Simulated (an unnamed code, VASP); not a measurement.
The cost of calculations on TaRh

The system is a crystal of composition TaRh. A run at the B3LYP level (2 atoms, 5×5×5 k mesh) finished in 8.7 s in the unnamed code, on one NVIDIA H100 GPU and 2 threads of an AMD EPYC 7R13 (Zen 3).

Cell: 2 atoms, space group Fm-3m, edges of 3.699 Å, angles of 60°, 17.89 Å³ per atom. Single points with forces and stress, computed with the unnamed code. Settings: plane waves to 420 eV with PAW; no spin polarisation.

Method   k mesh  Gap (eV)  Pressure (GPa)  Wall time  Hardware
PBE      9×9×9   none      0.0             0.93 s     1 thread, Intel Xeon at 2.3 GHz
HF       5×5×5   none      0.4             28 s       1 × NVIDIA H100 + 2 threads, AMD EPYC 7R13 (Zen 3)
B3LYP    5×5×5   none      1.8             8.7 s      1 × NVIDIA H100 + 2 threads, AMD EPYC 7R13 (Zen 3)
PBE0     5×5×5   none      −5.9            9.1 s      1 × NVIDIA H100 + 2 threads, AMD EPYC 7R13 (Zen 3)
PBEsol0  5×5×5   none      −10.7           13 s       1 × NVIDIA H100 + 2 threads, AMD EPYC 7R13 (Zen 3)

No ratio to PBE is drawn for B3LYP, PBE0 or PBEsol0, since the runs differ in hardware and settings.

The starting cell is the same as above. Relaxation of cell and atoms, computed with VASP 6.6.1. Settings: plane waves to 600 eV with PAW (Rh_pv, Ta_pv); a 9×9×9 k mesh; no spin polarisation; r²SCAN. Result: relaxed volume 17.60 Å³/atom, no gap.

A busy host probably lengthened the run of r²SCAN.

The starting cell is the same as at the start above. Relaxation of cell and atoms, computed with the unnamed code. Settings: plane waves to 420 eV with PAW; a 5×5×5 k mesh; no spin polarisation. B3LYP took 26 s on one NVIDIA H100 GPU and 2 threads of an AMD EPYC 7R13 (Zen 3). Result: relaxed volume 18.06 Å³/atom, no gap.

The r²SCAN run was launched with:
    mpirun -np 1 vasp_std > vasp.out

Times are wall-clock times, each measured once on a shared host, where other jobs can slow it. Other jobs may have used the GPU too. The unnamed code was a development build of December 2026, and later builds may differ in speed. The results hold for the settings shown, and need not be converged.
